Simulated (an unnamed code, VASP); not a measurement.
# The cost of calculations on Al6Si24P6

The system is an interface cell of composition Al6Si24P6. A run at the HSE06 level (36 atoms, 4×3×1 k mesh) finished in 5.7 min in the unnamed code, on 7 threads of an Arm Neoverse V2.

Cell: 36 atoms, edges of 3.868, 5.470 and 34.604 Å, angles of 90°. Single points with forces, populations and analysis of states, run with the unnamed code. Settings: a 4×3×1 k mesh; no spin polarisation. Each run used 7 threads of an Arm Neoverse V2.
- r²SCAN (plane waves to 500 eV with PAW): 24 s; gap 0.92 eV, largest force 0.029 eV/Å
- HSE06 (plane waves to 420 eV with PAW): 5.7 min; gap 1.28 eV, largest force 0.033 eV/Å

No ratio is drawn from the two times, since the runs differ in settings.

The cell is the same as above. Single points with forces, stress and fields on a grid, computed with VASP 6.6.1. Settings: no spin polarisation. Each one ran with 1 MPI rank on an AMD EPYC (Zen 5).
- PBEsol (plane waves to 400 eV with PAW (Al, P, Si); 6×4×1 mesh): gap 0.59 eV, largest force 0.007 eV/Å
- r²SCAN (plane waves to 440 eV with PAW (Al, P, Si); 4×3×1 mesh): gap 0.93 eV, largest force 0.037 eV/Å

Each step of the r²SCAN (VASP) run was launched with `mpirun -np 1 vasp_std > vasp.out`.

Each time is the wall time of a single run on a host shared with other jobs, which makes it rough. The times of the unnamed code are those of a development build of December 2026. Gaps lie between the cell's highest filled and lowest empty level on the k mesh. The results hold for the settings shown, and need not be converged.
